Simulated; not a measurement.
# CH3AlOSi: results and run times by method

CH3AlOSi has 7 atoms, and is taken here as neutral and with spin multiplicity 1. A run at the CCSD(T)/def2-TZVPP level (188 basis functions) finished in 38 s, on 2 threads of an Arm Neoverse V1. Every run below took under a minute.

Neighbour distances include: Si–O 1.64 Å, Si–C 1.69 Å, Al–C 1.77 Å, Si–H 1.48 Å. Single points, run with an electronic-structure code. Settings: def2-TZVPP (188 functions). Each one ran with 2 threads of an Arm Neoverse V1.

| Method | Energy (hartree) | Correlation energy (hartree) | HOMO–LUMO gap (eV) | Wall time | Notes |
| --- | --- | --- | --- | --- | --- |
| PBE-D4 | −646.64545 | – | – | 2.0 s |  |
| r²SCAN-D4 | −646.94268 | – | – | 4.9 s |  |
| B3LYP-D4 | −647.10804 | – | – | 2.7 s |  |
| PBE0-D4 | −646.68990 | – | 4.81 | 2.9 s |  |
| ωB97M-V | −646.97855 | – | – | 10 s |  |
| CCSD(T) | −645.95675 | −0.64027 | – | 38 s | 12 frozen orbitals |

With matching settings and hardware, r²SCAN-D4 took about 2.5 times as long as PBE-D4, ωB97M-V about 5.0 times and CCSD(T) about 19 times.

The CCSD(T) run was launched with `dft run in.yaml --threads 2 --pin off --events-out ev --progress --plain --max-ram 4352MiB`.

Times are wall-clock times, each measured once on a host shared with other jobs, which makes it rough. The times of the program are those of a development build of December 2026. Unless noted, its times include a search for a lower state from other starts. The results hold for the settings shown, and need not be converged.
